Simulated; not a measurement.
# Timings for GeSb4Te4: PBE, r²SCAN and more

The system is a crystal of composition GeSb4Te4. A relaxation of cell and atoms at the r²SCAN level (9 atoms, 12×12×2 k mesh) needed 10 min, on 2 threads of an Intel Xeon Platinum 8259CL (Cascade Lake).

Starting cell: 9 atoms, space group P-3m1, edges of 4.334, 4.334 and 17.367 Å, angles of 90°, 90° and 120°, 31.39 Å³ per atom. Relaxations of cell and atoms, run with an electronic-structure code. Settings: a 12×12×2 k mesh; no spin polarisation.

| Method | Basis | Relaxed volume (Å³/atom) | Gap (eV) | Wall time | Hardware | Notes |
| --- | --- | --- | --- | --- | --- | --- |
| PBE | PAW, 420 eV | 31.84 | 0.08 | 2.3 min | 2 threads, Intel Xeon 6975P-C (Granite Rapids) | also fields on a grid |
| PBEsol | PAW, 420 eV | 29.79 | 0.01 | 3.6 min | 2 threads, Intel Xeon Platinum 8488C (Sapphire Rapids) |  |
| r²SCAN | PAW, 500 eV | 32.02 | none | 10 min | 2 threads, Intel Xeon Platinum 8259CL (Cascade Lake) |  |

No ratio to PBE is drawn for r²SCAN, since the runs differ in hardware and settings.

The r²SCAN run was launched with `dft run input.yaml --threads 2 --pin off --max-ram 5120MiB --backend cpu --events-out ev --progress --plain --runs-dir out`.

Each time is the wall time of a single run on a shared host, where other jobs can slow it. The times of the program are those of a development build of December 2026. Gaps are read on the k mesh, which can miss the band edges. The results hold for the settings shown, and need not be converged.
